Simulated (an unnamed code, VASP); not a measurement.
# Mg3P4Te: results and run times by method

The system is a crystal of composition Mg3P4Te. A relaxation of cell and atoms at the r²SCAN+rVV10 level (8 atoms, 4×4×4 k mesh) took 33 min in VASP, with 1 MPI rank on an Intel Xeon.

Starting cell: 8 atoms, space group P-43m, edges of 6.267 Å, angles of 90°, 30.77 Å³ per atom. Relaxation of cell and atoms, computed with VASP 6.6.1. Settings: plane waves to 660 eV with PAW (Mg, P, Te); a 4×4×4 k mesh; no spin polarisation. r²SCAN+rVV10 took 33 min with 1 MPI rank on an Intel Xeon. Result: relaxed volume 30.23 Å³/atom, gap 1.37 eV.

The time of r²SCAN+rVV10 includes a first relaxation with PBE, which took 3.7 min.

Starting cell: 8 atoms, space group P-43m, edges of 5.906 Å, angles of 90°, 25.75 Å³ per atom. Relaxation of cell and atoms, computed with the unnamed code. Settings: plane waves to 420 eV with PAW; a 4×4×4 k mesh; no spin polarisation; PBEsol. Result: relaxed volume 30.77 Å³/atom, gap 1.11 eV.

Each step of the r²SCAN+rVV10 run was launched with `mpirun -np 1 vasp_std > vasp.out`.

Each time is the wall time of a single run on a host shared with other jobs, which makes it rough. The unnamed code was a development build of December 2026. Gaps are read on the k mesh, which can miss the band edges. The results hold for the settings shown, and need not be converged.
